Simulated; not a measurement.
CH9GeNSi at 8 levels of theory: results, times and hardware

CH9GeNSi (SMILES NC[SiH2][GeH3]) has 13 atoms, and is taken here as neutral and with spin multiplicity 1. A run at the CCSD(T)/def2-TZVPP level (278 basis functions) took 4.7 min, on 4 threads of an Arm Neoverse V1. Every run below took under five minutes.

Neighbour distances include: Ge–Si 2.38 Å, Si–C 1.89 Å, C–N 1.46 Å, Ge–H 1.54 Å. Single points, computed with an electronic-structure code. Each run used 4 threads of an Arm Neoverse V1.

Method     Basis                       Energy (hartree)  Correlation energy (hartree)  HOMO–LUMO gap (eV)  Dipole (D)  Wall time  Notes
PBE-D4     def2-TZVPP (278 functions)  −2464.21125       –                             4.94                1.59        3.2 s      also forces
r²SCAN-D4  def2-TZVPP (278 functions)  −2464.71086       –                             5.57                1.61        6.5 s      also forces
PBE0-D4    def2-TZVPP (278 functions)  −2464.31069       –                             7.22                –           4.2 s
ωB97M-V    def2-TZVPP (278 functions)  −2464.60043       –                             11.25               1.59        15 s       also forces
ωB97X-V    def2-TZVPP (278 functions)  −2464.54085       –                             11.66               –           11 s
B2PLYP     def2-TZVPP (278 functions)  −2464.22266       –                             –                   –           7.5 s      16 frozen orbitals
MP2        def2-QZVPP (543 functions)  −2463.03437       −1.08672                      –                   –           33 s       16 frozen orbitals
CCSD(T)    def2-TZVPP (278 functions)  −2462.76090       −0.86921                      –                   –           4.7 min    16 frozen orbitals

At the same numerical settings on the same kind of machine, r²SCAN-D4/def2-TZVPP took about 2.1 times as long as PBE-D4/def2-TZVPP, and ωB97M-V/def2-TZVPP about 4.8 times. No ratio to PBE-D4/def2-TZVPP is drawn for the other higher levels, since the runs differ in settings.

The CCSD(T)/def2-TZVPP run was launched with:
    dft run in.yaml --threads 4 --pin off --events-out ev --progress --plain --max-ram 10444MiB

Each time is the wall time of a single run on a host shared with other jobs, which makes it rough. The times of the program are those of a development build of December 2026. Unless noted, its times include a search for a lower state from other starts. The results hold for the settings shown, and need not be converged.
